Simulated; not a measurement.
# The cost of calculations on LiOs3

The system is a crystal of composition LiOs3. A relaxation of cell and atoms at the r²SCAN level (4 atoms, 6×6×6 k mesh) took 26 s, on 1 thread of an Arm Neoverse V1.

Starting cell: 4 atoms, space group Pm-3m, edges of 3.705 Å, angles of 90°, 12.72 Å³ per atom. Relaxations of cell and atoms, run with an electronic-structure code. Settings: a 6×6×6 k mesh; no spin polarisation. Each run used 1 thread of an Arm Neoverse V1.

| Method | Basis | Relaxed volume (Å³/atom) | Gap (eV) | Wall time |
| --- | --- | --- | --- | --- |
| PBE | PAW, 420 eV | 13.69 | none | 9.7 s |
| r²SCAN | PAW, 500 eV | 13.42 | none | 26 s |

No ratio is drawn from the two times, since the runs differ in settings.

The r²SCAN run was launched with `dft run input.yaml --threads 1 --pin off --max-ram 2560MiB --backend cpu --events-out ev --progress --plain --runs-dir out`.

Each time is the wall time of a single run on a shared host, where other jobs can slow it. The times of the program are those of a development build of December 2026. Results belong to these settings; their convergence is not shown here.
